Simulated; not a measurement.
# C3H7AlGe at 11 levels of theory: results, times and hardware

C3H7AlGe has 12 atoms, and is taken here as neutral and with spin multiplicity 1. A run at the CCSD(T)/def2-TZVPP level (281 basis functions) took 66 s, on 4 threads of an Intel Xeon 6975P-C (Granite Rapids).

Neighbour distances include: Al–Ge 2.48 Å, Ge–C 1.96 to 2.42 Å, C–C 1.34 to 1.51 Å, Ge–H 1.55 Å. Single points, run with an electronic-structure code. Hardware for each run: 4 threads of an Intel Xeon 6975P-C (Granite Rapids).

| Method | Basis | Energy (hartree) | Correlation energy (hartree) | HOMO–LUMO gap (eV) | Dipole (D) | Wall time | Notes |
| --- | --- | --- | --- | --- | --- | --- | --- |
| LDA | def2-TZVPP (281 functions) | −2432.61462 | – | 3.04 | – | 1.1 s |  |
| revPBE-D4 | def2-TZVPP (281 functions) | −2437.72993 | – | 3.20 | – | 1.6 s |  |
| B97M-V | def2-TZVPP (281 functions) | −2437.51250 | – | 3.48 | – | 6.0 s |  |
| r²SCAN-D4 | def2-TZVPP (281 functions) | −2437.83854 | – | 3.59 | 0.38 | 3.2 s | also forces |
| BHLYP-D4 | def2-TZVPP (281 functions) | −2437.86434 | – | 6.58 | – | 2.8 s |  |
| HSE06-D4 | def2-TZVPP (281 functions) | −2437.41996 | – | 4.15 | – | 3.3 s |  |
| PBE0-D4 | def2-TZVPP (281 functions) | −2437.43333 | – | 4.91 | – | 2.8 s |  |
| B2PLYP | def2-TZVPP (281 functions) | −2437.34944 | – | – | – | 5.0 s | 17 frozen orbitals |
| MP2 | def2-QZVPP (540 functions) | −2436.12529 | −1.12243 | – | – | 22 s | 17 frozen orbitals |
| RPA@PBE | def2-TZVPP (281 functions) | −2436.25387 | −1.37550 | – | – | 4.5 s | 17 frozen orbitals |
| CCSD(T) | def2-TZVPP (281 functions) | −2435.85206 | −0.90265 | – | – | 66 s | 17 frozen orbitals |

With matching settings and hardware, B2PLYP/def2-TZVPP took about 4.5 times as long as LDA/def2-TZVPP, RPA@PBE/def2-TZVPP about 4.1 times and CCSD(T)/def2-TZVPP about 60 times. No ratio to LDA/def2-TZVPP is drawn for r²SCAN-D4/def2-TZVPP or MP2/def2-QZVPP, since the runs differ in settings.

Each time is the wall time of a single run on a host shared with other jobs, which makes it rough. The program was a development build of December 2026, and later builds may differ in speed. Unless noted, its times include a search for a lower state from other starts. The results hold for the settings shown, and need not be converged.
